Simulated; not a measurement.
The cost of calculations on GaAlH3O

GaAlH3O (SMILES [AlH3-][O][Ga]) has 6 atoms, and is taken here with a charge of −1 and with spin multiplicity 1. A run at the CCSD(T)/def2-SVPD level (109 basis functions) finished in 8.4 s, on 2 threads of an Arm Neoverse V2. Every run below took under ten seconds.

Neighbour distances: Ga–O 1.76 Å, Al–O 1.83 Å, Al–H 1.65 Å. Single points, run with an electronic-structure code. Hardware for each run: 2 threads of an Arm Neoverse V2.

Method   Basis                        Energy (hartree)  Correlation energy (hartree)  HOMO–LUMO gap (eV)  Wall time  Notes
PBE0     def2-TZVPD (164 functions)   −2244.01473       –                             4.97                4.2 s      also forces
MP2      def2-TZVPPD (193 functions)  −2242.48368       −0.56526                      –                   3.6 s      15 frozen orbitals
CCSD(T)  def2-SVPD (109 functions)    −2242.02918       −0.53251                      –                   8.4 s      15 frozen orbitals

No ratio to PBE0/def2-TZVPD is drawn for MP2/def2-TZVPPD or CCSD(T)/def2-SVPD, since the runs differ in settings.

Another geometry was used too. Neighbour distances: Ga–O 1.72 Å, Al–O 1.75 Å, Al–H 1.63 Å. Single point, run with an electronic-structure code. Settings: def2-SVPD (109 functions); no search from other starts. r²SCAN-D4 took 2.0 s on 2 threads of an Arm Neoverse V2. Result: energy −2243.98047 hartree, HOMO–LUMO gap 3.65 eV.

The CCSD(T)/def2-SVPD run was launched with:
    dft run input.yaml --threads 2 --pin off --max-ram 4350MiB --events-out events.jsonl --progress --plain --runs-dir runs

Each time is the wall time of a single run on a host shared with other jobs, which makes it rough. The times of the program are those of a development build of December 2026. Unless noted, its times include a search for a lower state from other starts. Results belong to these settings; their convergence is not shown here.
